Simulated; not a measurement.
# CH3SiSn: results and run times by method

CH3SiSn (SMILES [CH2+][SiH]=[Sn]) has 6 atoms, and is taken here with a charge of +1 and with spin multiplicity 3, which need not be its ground state. A run at the r²SCAN-D4/def2-SVP level (73 basis functions) took 1.9 s, on 2 threads of an Arm Neoverse V2. Every run below took under ten seconds.

Neighbour distances: Sn–Si 2.57 Å, Si–C 1.83 Å, Si–H 1.50 Å, C–H 1.08 Å. Single points, computed with an electronic-structure code. Settings: unrestricted. Each run used 2 threads of an Arm Neoverse V2.
- r²SCAN-D4 (def2-SVP, 73 functions; no search from other starts; core potential): 1.9 s; energy −543.25078 hartree
- HF (STO-3G, 44 functions): 2.3 s; energy −6287.79547 hartree

No ratio is drawn from the two times, since the runs differ in settings.

The r²SCAN-D4/def2-SVP run was launched with `dft run input.yaml --threads 2 --pin off --max-ram 4350MiB --events-out events.jsonl --progress --plain --runs-dir runs`.

Times are wall-clock times, each measured once on a shared host, where other jobs can slow it. The program was a development build of December 2026, and later builds may differ in speed. Unless noted, its times include a search for a lower state from other starts. The results hold for the settings shown, and need not be converged.
